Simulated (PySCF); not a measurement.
How long does PBE0 take for C4H9O3S?

C4H9O3S (SMILES CCOC(C)S(=O)[O-]) has 17 atoms, and is taken here with a charge of −1 and with spin multiplicity 1. An NMR calculation at the PBE0/pcSseg-1 level (188 basis functions) finished in 63 s in PySCF, on 1 thread of an Intel Xeon Platinum 8488C (Sapphire Rapids). Every run below took under five minutes.

Neighbour distances include: S–O 1.49 to 1.50 Å, C–S 1.96 Å, C–O 1.41 to 1.42 Å, C–C 1.51 to 1.52 Å. NMR calculations with field gradients, computed with PySCF 2.14.0 (with in-house routines). Settings: pcSseg-1 (188 functions); density fitting. Hardware for each run: 1 thread of an Intel Xeon Platinum 8488C (Sapphire Rapids).

Method  Mean C shielding (ppm)  Mean H shielding (ppm)  HOMO–LUMO gap (eV)  Wall time  Notes
KT2     130.7                   29.37                   4.50                33 s       continuum solvent, water; also a triplet excitation
PBE0    132.9                   29.52                   6.49                63 s       continuum solvent, chloroform

No cost ratio is given, since the runs differ in settings.

Each time is the wall time of a single run on a shared host, where other jobs can slow it. The results hold for the settings shown, and need not be converged.
